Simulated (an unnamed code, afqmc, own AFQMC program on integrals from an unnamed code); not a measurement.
# The cost of calculations on GeH5

GeH5 has 6 atoms, and is taken here as neutral and with spin multiplicity 2. A run at the CCSDT(Q)/cc-pVTZ level (113 basis functions) took 20 s in the unnamed code, on one NVIDIA H100 GPU and 2 threads of an AMD EPYC 7R13 (Zen 3).

Neighbour distances: Ge–H 1.53 Å. No bond of normal length joins GeH4 and H, which come within 1.40 Å. The geometry need not be a minimum. Single points, computed with the unnamed code.

| Method | Basis | Energy (hartree) | Correlation energy (hartree) | Wall time | Hardware | Notes |
| --- | --- | --- | --- | --- | --- | --- |
| PBE | cc-pVTZ (113 functions) | −2079.59459 | – | 2.6 s | 1 × NVIDIA H100 + 2 threads, AMD EPYC 7R13 (Zen 3) | unrestricted |
| r²SCAN | cc-pVTZ (113 functions) | −2079.91472 | – | 2.6 s | 1 × NVIDIA H100 + 2 threads, AMD EPYC 7R13 (Zen 3) | unrestricted |
| HF | cc-pVTZ (113 functions) | −2078.20407 | – | 1.1 s | 1 thread, AMD EPYC 7R13 (Zen 3) | unrestricted |
| B3LYP | cc-pVTZ (113 functions) | −2079.98274 | – | 3.5 s | 1 × NVIDIA H100 + 2 threads, AMD EPYC 7R13 (Zen 3) | unrestricted |
| PBE0 | cc-pVTZ (113 functions) | −2079.65576 | – | 3.5 s | 1 × NVIDIA H100 + 2 threads, AMD EPYC 7R13 (Zen 3) | unrestricted |
| ωB97M-V | cc-pVTZ (113 functions) | −2079.77878 | – | 6.5 s | 1 × NVIDIA H100 + 2 threads, AMD EPYC 7R13 (Zen 3) | unrestricted |
| B2PLYP | cc-pVTZ (113 functions) | −2079.50034 | – | 3.9 s | 1 × NVIDIA H100 + 2 threads, AMD EPYC 7R13 (Zen 3) | 14 frozen orbitals; unrestricted |
| MP2 | 6-31G* (45 functions) | −2077.94937 | −0.08519 | 0.55 s | 1 thread, Arm Neoverse V1 | 14 frozen orbitals; unrestricted; density fitting |
| RPA@PBE | cc-pVTZ (113 functions) | −2078.50105 | −0.32911 | 2.3 s | 1 × NVIDIA H100 + 2 threads, AMD EPYC 7R13 (Zen 3) | 14 frozen orbitals; unrestricted |
| SC-NEVPT2(3,3) | cc-pVTZ (113 functions) | −2078.34697 | – | 4.2 s | 1 × NVIDIA H100 + 2 threads, AMD EPYC 7R13 (Zen 3) | frozen core; restricted open-shell |
| CCSD(T) | cc-pVTZ (113 functions) | −2078.38229 | −0.17820 | 12 s | 1 × NVIDIA H100 + 2 threads, AMD EPYC 7R13 (Zen 3) | 14 frozen orbitals; unrestricted |
| CCSDT | cc-pVDZ (52 functions) | −2078.27990 | −0.15292 | 69 s | 1 thread, Arm Neoverse V1 | 14 frozen orbitals; restricted open-shell; also forces |
| CCSDT(Q) | cc-pVTZ (113 functions) | −2078.38316 | −0.17906 | 20 s | 1 × NVIDIA H100 + 2 threads, AMD EPYC 7R13 (Zen 3) | 14 frozen orbitals; unrestricted |

No ratio to PBE/cc-pVTZ is drawn for the higher levels, because of different hardware or settings or searches for a lower state. CCSDT(Q)/cc-pVTZ lies 0.87 millihartree below CCSD(T)/cc-pVTZ.

Another geometry was used too. Neighbour distances: Ge–H 1.53 Å. No bond of normal length joins GeH4 and H, which come within 1.06 Å. The geometry need not be a minimum. Single point, run with afqmc (an in-house AFQMC program). Settings: cc-pVTZ (113 functions); unrestricted; 9 correlated electrons; integrals made beforehand. AFQMC/CISD (phaseless, with the CISD trial state; statistical error 0.11 millihartree) result: energy −2078.37932 hartree.

The CCSDT(Q)/cc-pVTZ run was launched with `dft run in.yaml --threads 2 --pin off --events-out ev --progress --plain --max-ram 16896MiB --backend cuda --devices 0, --max-vram 18GiB`.

Each time is the wall time of a single run on a shared host, where other jobs can slow it. Other jobs may have used the GPU too. The times of the unnamed code are those of a development build of December 2026. Unless noted, its times include a search for a lower state from other starts. Results belong to these settings; their convergence is not shown here.
